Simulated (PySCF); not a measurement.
C3H6NS at 3 levels of theory: results, times and hardware

C3H6NS (SMILES [CH2-]N(C)C=S) has 11 atoms, and is taken here with a charge of −1 and with spin multiplicity 1. A run at the ωB97X-D3(BJ)/ma-def2-TZVP level (217 basis functions) finished in 12 s in PySCF, on 1 thread of an Arm Neoverse V1.

Neighbour distances: C–S 1.71 Å, C–N 1.33 to 1.45 Å, C–H 1.10 Å. Single points, run with PySCF 2.14.0 (with in-house routines). Settings: density fitting. Each one ran with 1 thread of an Arm Neoverse V1.

Method        Basis                         Energy (hartree)  HOMO–LUMO gap (eV)  Wall time
M06-L         ma-def2-TZVP (217 functions)  −570.89035        1.97                39 s
M06           aug-cc-pVDZ (173 functions)   −570.72535        1.69                8.5 s
ωB97X-D3(BJ)  ma-def2-TZVP (217 functions)  −571.00798        5.91                12 s

No ratio to M06-L/ma-def2-TZVP is drawn for M06/aug-cc-pVDZ or ωB97X-D3(BJ)/ma-def2-TZVP, since the runs differ in settings. The highest filled level lies above zero in at least one run, where the extra charge is then held only by the finite basis.

Times are wall-clock times, each measured once on a shared host, where other jobs can slow it. The results hold for the settings shown, and need not be converged.
